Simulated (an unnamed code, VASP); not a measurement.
AlB3P4: results and run times by method

The system is a crystal of composition AlB3P4. A run at the HSE06 level (8 atoms, 4×4×4 k mesh) finished in 66 s in the unnamed code, on 4 threads of an Arm Neoverse V2.

Cell: 8 atoms, space group I-42m, edges of 5.853 Å, angles of 131.6°, 131.6° and 70.8°, 13.72 Å³ per atom. Single points with forces, stress and bands on a path, computed with the unnamed code. Settings: no spin polarisation. Each one ran with 4 threads of an Arm Neoverse V2.

Method  Basis        k mesh  Gap (eV)  Pressure (GPa)  Largest force (eV/Å)  Wall time  Notes
PBE     PAW, 420 eV  8×8×8   0.93      1.1             0.152                 8.2 s
r²SCAN  PAW, 500 eV  8×8×8   1.14      0.0             0.001                 11 s
HSE06   PAW, 420 eV  4×4×4   1.65      −1.2            0.082                 66 s       also fields on a grid
PBE0    PAW, 420 eV  4×4×4   2.33      −1.3            0.071                 66 s

No ratio to PBE is drawn for r²SCAN, HSE06 or PBE0, since the runs differ in settings.

Starting cell: 8 atoms, space group I-42m, edges of 5.867 Å, angles of 131.6°, 131.6° and 70.9°, 13.82 Å³ per atom. Relaxation of cell and atoms, computed with VASP 6.6.1. Settings: plane waves to 550 eV with PAW (Al, B, P); an 8×8×8 k mesh; no spin polarisation. r²SCAN result: relaxed volume 13.68 Å³/atom, gap 1.15 eV.

The HSE06 run was launched with:
    dft run input.yaml --threads 4 --pin off --max-ram 6451MiB --backend cpu --events-out ev --progress --plain --runs-dir out

Each time is the wall time of a single run on a shared host, where other jobs can slow it. The times of the unnamed code are those of a development build of December 2026. Gaps are read on the k mesh, which can miss the band edges. Results belong to these settings; their convergence is not shown here.
